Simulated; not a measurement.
Timings for C2H3FN2: B3LYP5 and ωB97X-V

C2H3FN2 has 8 atoms, and is taken here with a charge of +1 and with spin multiplicity 2. A run at the ωB97X-V/pcseg-2 level (192 basis functions) needed 40 s, on 2 threads of an Arm Neoverse V1. Every run below took under a minute.

Neighbour distances include: C–F 1.37 Å, C–N 1.27 to 1.46 Å, C–C 1.41 Å, N–H 1.00 to 1.01 Å. Single point with forces, run with an electronic-structure code. Settings: def2-SVP (85 functions); unrestricted; no search from other starts. B3LYP5 took 2.7 s on 2 threads of an Arm Neoverse V1. Result: energy −286.57800 hartree.

Another geometry was used too. Neighbour distances include: C–F 1.44 Å, C–N 1.34 to 1.53 Å, C–C 1.48 Å, N–H 1.05 to 1.06 Å. The geometry need not be a minimum. Single point, computed with an electronic-structure code. Settings: pcseg-2 (192 functions); unrestricted. ωB97X-V took 40 s on 2 threads of an Arm Neoverse V1. Result: energy −286.93460 hartree.

The ωB97X-V/pcseg-2 run was launched with:
    dft run in.yaml --threads 2 --pin off --events-out ev --progress --plain --max-ram 4352MiB

Times are wall-clock times, each measured once on a shared host, where other jobs can slow it. The program was a development build of December 2026, and later builds may differ in speed. Unless noted, its times include a search for a lower state from other starts. Results belong to these settings; their convergence is not shown here.
